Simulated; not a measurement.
# Li9Nb7O24: results and run times by method

The system is a supercell of composition Li9Nb7O24 with a charge of −1 per cell. A run at the HSE06 level (40 atoms, 1×1×1 shifted k mesh) finished in 2.0 min, on 8 threads of an Arm Neoverse V2, building on an earlier run. Every run below took under five minutes.

Cell: 40 atoms, edges of 5.550, 11.101 and 11.101 Å, angles of 55.7°, 10.90 Å³ per atom. Single points with forces, computed with an electronic-structure code. Settings: a 1×1×1 shifted k mesh; spin-polarised; total moment held. Each one ran with 8 threads of an Arm Neoverse V2.

| Method | Basis | Gap (eV) | Largest force (eV/Å) | Net moment (μB) | Wall time | Notes |
| --- | --- | --- | --- | --- | --- | --- |
| PBE | PAW (an earlier set), 550 eV | 0.67 | 0.033 | 1.00 | 14 s |  |
| r²SCAN | PAW (an earlier set), 500 eV | 1.39 | 0.673 | 1.00 | 19 s |  |
| HSE06 | PAW (an earlier set), 420 eV | 2.64 | 1.128 | 1.00 | 2.0 min | started from an earlier run; also populations, field gradients and analysis of states |

No ratio to PBE is drawn for r²SCAN or HSE06, since the runs differ in settings.

The HSE06 run was launched with `dft run input.yaml --threads 8 --pin off --max-ram 19783MiB --backend cpu --events-out ev --progress --plain --runs-dir out`.

Times are wall-clock times, each measured once on a host shared with other jobs, which makes it rough. The times of the program are those of a development build of December 2026. With spin, its times can include a search for a lower state. Gaps lie between the cell's highest filled and lowest empty level on the k mesh. The 1×1×1 mesh is coarse, and a denser one would cost more. Results belong to these settings; their convergence is not shown here.
